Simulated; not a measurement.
# Timings for Cs2I3: PBE, CCSD(T) and more

Cs2I3 has 5 atoms, and is taken here with a charge of −1 and with spin multiplicity 1. A run at the CCSD(T)/def2-SVPD level (159 basis functions) took 73 s, on 4 threads of an Intel Xeon at 2.6 GHz, building on an earlier run. Every run below took under five minutes.

Neighbour distances: Cs–Cs 4.15 Å, Cs–I 3.74 Å. Single points, run with an electronic-structure code. Settings: no search from other starts; core potential; started from an earlier run. Each run used 4 threads of an Intel Xeon at 2.6 GHz.

| Method | Basis | Energy (hartree) | Correlation energy (hartree) | HOMO–LUMO gap (eV) | Wall time | Notes |
| --- | --- | --- | --- | --- | --- | --- |
| PBE-D4 | def2-TZVPD (241 functions) | −933.77421 | – | 3.09 | 4.2 s | also forces |
| r²SCAN-D4 | def2-TZVPD (241 functions) | −934.17734 | – | 3.81 | 5.5 s |  |
| BHLYP-D4 | def2-TZVPD (241 functions) | −933.56419 | – | 5.56 | 7.5 s |  |
| PBE0-D4 | def2-TZVPD (241 functions) | −933.84678 | – | 4.49 | 5.5 s |  |
| r²SCANh-D4 | def2-TZVPD (241 functions) | −934.13556 | – | 4.26 | 8.0 s |  |
| B2PLYP | def2-TZVPD (241 functions) | −933.14222 | – | – | 9.5 s | 12 frozen orbitals |
| MP2 | def2-TZVPD (241 functions) | −931.79596 | −1.72930 | – | 5.5 s | 12 frozen orbitals |
| CCSD(T) | def2-SVPD (159 functions) | −930.57245 | −0.52292 | – | 73 s | 12 frozen orbitals |

No ratio to PBE-D4/def2-TZVPD is drawn for the higher levels, since the runs differ in settings.

The CCSD(T)/def2-SVPD run was launched with `dft run in.yaml --threads 4 --pin off --events-out ev --progress --plain --max-ram 4787MiB`.

Each time is the wall time of a single run on a host shared with other jobs, which makes it rough. The times of the program are those of a development build of December 2026. The results hold for the settings shown, and need not be converged.
